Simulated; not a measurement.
# How long does PBE0 take for CoSi3?

CoSi3 has 4 atoms, and is taken here with a charge of +1 and with spin multiplicity 3, which need not be its ground state. A run at the PBE0-D4/def2-TZVP level (156 basis functions) took 18 s, on 4 threads of an Arm Neoverse V1.

Neighbour distances: Co–Si 2.15 to 2.42 Å, Si–Si 2.26 Å. Single points, run with an electronic-structure code. Settings: def2-TZVP (156 functions); unrestricted; no search from other starts. Each run used 4 threads of an Arm Neoverse V1.

| Method | Energy (hartree) | Wall time | Notes |
| --- | --- | --- | --- |
| PBE-D4 | −2250.32046 | 3.1 s | started from an earlier run |
| r²SCAN-D4 | −2250.86115 | 18 s | started from an earlier run |
| PBE0-D4 | −2250.33913 | 18 s |  |

No ratio to PBE-D4 is drawn for r²SCAN-D4 or PBE0-D4, because of different settings or a start from an earlier run.

The PBE0-D4 run was launched with `dft run in.yaml --threads 4 --pin off --events-out ev --progress --plain --max-ram 3916MiB`.

Each time is the wall time of a single run on a host shared with other jobs, which makes it rough. The times of the program are those of a development build of December 2026. The results hold for the settings shown, and need not be converged.
